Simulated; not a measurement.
# NbSi2 at 3 levels of theory: results, times and hardware

The system is a crystal of composition NbSi2. A relaxation of cell and atoms at the r²SCAN level (9 atoms, 8×8×5 k mesh) needed 28 s, on 4 threads of an AMD EPYC 9R14 (Zen 4). Every run below took under a minute.

Starting cell: 9 atoms, space group P6_422, edges of 4.794, 4.794 and 6.589 Å, angles of 90°, 90° and 120°, 14.57 Å³ per atom. Relaxations of cell and atoms, computed with an electronic-structure code. Settings: an 8×8×5 k mesh; no spin polarisation. Each run used 4 threads of an AMD EPYC 9R14 (Zen 4).

| Method | Basis | Relaxed volume (Å³/atom) | Gap (eV) | Wall time |
| --- | --- | --- | --- | --- |
| PBE | PAW (an earlier set), 420 eV | 14.74 | none | 14 s |
| PBEsol | PAW (an earlier set), 420 eV | 14.39 | none | 15 s |
| r²SCAN | PAW (an earlier set), 500 eV | 14.56 | none | 28 s |

No ratio to PBE is drawn for r²SCAN, since the runs differ in settings.

The r²SCAN run was launched with `dft run input.yaml --threads 4 --pin off --max-ram 10240MiB --backend cpu --events-out ev --progress --plain --runs-dir out`.

Each time is the wall time of a single run on a shared host, where other jobs can slow it. The program was a development build of December 2026, and later builds may differ in speed. The results hold for the settings shown, and need not be converged.
